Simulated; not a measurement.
# C2H4FNOSi at 12 levels of theory: results, times and hardware

C2H4FNOSi (SMILES CO[SiH](F)C#N) has 10 atoms, and is taken here as neutral and with spin multiplicity 1. A run at the CCSD(T)/def2-TZVPP level (253 basis functions) needed 3.6 min, on 4 threads of an Arm Neoverse V1. Every run below took under five minutes.

Neighbour distances include: Si–F 1.59 Å, Si–O 1.61 Å, Si–C 1.85 Å, C–O 1.42 Å. Single points, computed with an electronic-structure code. Each run used 4 threads of an Arm Neoverse V1.

| Method | Basis | Energy (hartree) | Correlation energy (hartree) | HOMO–LUMO gap (eV) | Dipole (D) | Wall time | Notes |
| --- | --- | --- | --- | --- | --- | --- | --- |
| BLYP-D4 | def2-TZVPP (253 functions) | −598.12363 | – | 6.04 | – | 2.0 s |  |
| revPBE-D4 | def2-TZVPP (253 functions) | −598.02600 | – | 6.04 | – | 2.0 s |  |
| B97M-V | def2-TZVPP (253 functions) | −598.02790 | – | 6.66 | – | 10 s |  |
| r²SCAN-D4 | def2-TZVPP (253 functions) | −597.98919 | – | 6.54 | 2.86 | 5.5 s | also forces |
| HF | pcseg-2 (240 functions) | −595.99112 | – | – | – | 1.3 s |  |
| HSE06-D4 | def2-TZVPP (253 functions) | −597.69198 | – | 7.78 | – | 3.4 s |  |
| LC-ωPBE | def2-TZVPP (253 functions) | −597.88124 | – | 13.78 | – | 2.6 s |  |
| PBE0-D4 | def2-TZVPP (253 functions) | −597.71333 | – | 8.57 | – | 3.1 s |  |
| PBE-QIDH | def2-TZVPP (253 functions) | −597.58643 | – | – | – | 6.0 s | 10 frozen orbitals |
| MP2 | def2-QZVPP (475 functions) | −597.22192 | −1.18868 | – | – | 24 s | 10 frozen orbitals |
| RPA@PBE | def2-TZVPP (253 functions) | −597.66610 | −1.72711 | – | – | 6.5 s | 10 frozen orbitals |
| CCSD(T) | def2-TZVPP (253 functions) | −597.17996 | −1.17037 | – | – | 3.6 min | 10 frozen orbitals |

At the same numerical settings on the same kind of machine, PBE-QIDH/def2-TZVPP took about 2.9 times as long as BLYP-D4/def2-TZVPP, RPA@PBE/def2-TZVPP about 3.2 times and CCSD(T)/def2-TZVPP about 110 times. No ratio to BLYP-D4/def2-TZVPP is drawn for r²SCAN-D4/def2-TZVPP or MP2/def2-QZVPP, since the runs differ in settings.

The CCSD(T)/def2-TZVPP run was launched with `dft run in.yaml --threads 4 --pin off --events-out ev --progress --plain --max-ram 10444MiB`.

Times are wall-clock times, each measured once on a shared host, where other jobs can slow it. The times of the program are those of a development build of December 2026. Unless noted, its times include a search for a lower state from other starts. Results belong to these settings; their convergence is not shown here.
